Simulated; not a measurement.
Timings for C16H8AgN8: PBE, MP2 and more

C16H8AgN8 has 33 atoms, and is taken here as neutral and with spin multiplicity 2. A run at the MP2/def2-SVP level (407 basis functions) took 1.9 min, on 8 threads of an AMD EPYC 7R43 (Zen 3), building on an earlier run. Every run below took under five minutes.

Neighbour distances: Ag–N 2.03 Å, C–N 1.34 to 1.38 Å, C–C 1.37 to 1.47 Å, C–H 1.10 Å. Single points, computed with an electronic-structure code. Settings: unrestricted; no search from other starts; core potential; started from an earlier run. Hardware for each run: 8 threads of an AMD EPYC 7R43 (Zen 3).

Method     Basis                      Energy (hartree)  Correlation energy (hartree)  Wall time  Notes
PBE-D4     def2-TZVP (832 functions)  −1198.76092       –                             59 s       density fitting
r²SCAN-D4  def2-SVP (407 functions)   −1198.24535       –                             38 s       density fitting
PBE0-D4    def2-TZVP (832 functions)  −1198.72873       –                             2.5 min    density fitting
MP2        def2-SVP (407 functions)   −1194.93526       −3.56728                      1.9 min    24 frozen orbitals

No ratio to PBE-D4/def2-TZVP is drawn for r²SCAN-D4/def2-SVP, PBE0-D4/def2-TZVP or MP2/def2-SVP, because of different settings or a start from an earlier run. ⟨S²⟩ of the unrestricted determinant reaches 2.79, against 0.75 for a pure spin state.

The MP2/def2-SVP run was launched with:
    dft run in.yaml --threads 8 --pin off --events-out ev --progress --plain --max-ram 19148MiB

Each time is the wall time of a single run on a host shared with other jobs, which makes it rough. The program was a development build of December 2026, and later builds may differ in speed. Results belong to these settings; their convergence is not shown here.
